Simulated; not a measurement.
# The cost of calculations on C4H11In

C4H11In (SMILES CCC[CH2][InH2]) has 16 atoms, and is taken here as neutral and with spin multiplicity 1. A run at the r²SCAN-D4/def2-SVP level (137 basis functions) took 3.6 s, on 2 threads of an Arm Neoverse V1. Every run below took under ten seconds.

Neighbour distances: In–C 2.24 Å, C–C 1.52 to 1.53 Å, In–H 1.75 Å, C–H 1.09 to 1.10 Å. Single points, computed with an electronic-structure code. Each one ran with 2 threads of an Arm Neoverse V1.
- r²SCAN-D4 (def2-SVP, 137 functions; no search from other starts; core potential): 3.6 s; energy −348.98427 hartree, HOMO–LUMO gap 4.28 eV
- HF (STO-3G, 58 functions): 0.64 s; energy −5838.89523 hartree

No cost ratio is given, since the runs differ in settings.

The r²SCAN-D4/def2-SVP run was launched with `dft run input.yaml --threads 2 --pin off --max-ram 6090MiB --events-out events.jsonl --progress --plain --runs-dir runs`.

Times are wall-clock times, each measured once on a host shared with other jobs, which makes it rough. The program was a development build of December 2026, and later builds may differ in speed. Unless noted, its times include a search for a lower state from other starts. Results belong to these settings; their convergence is not shown here.
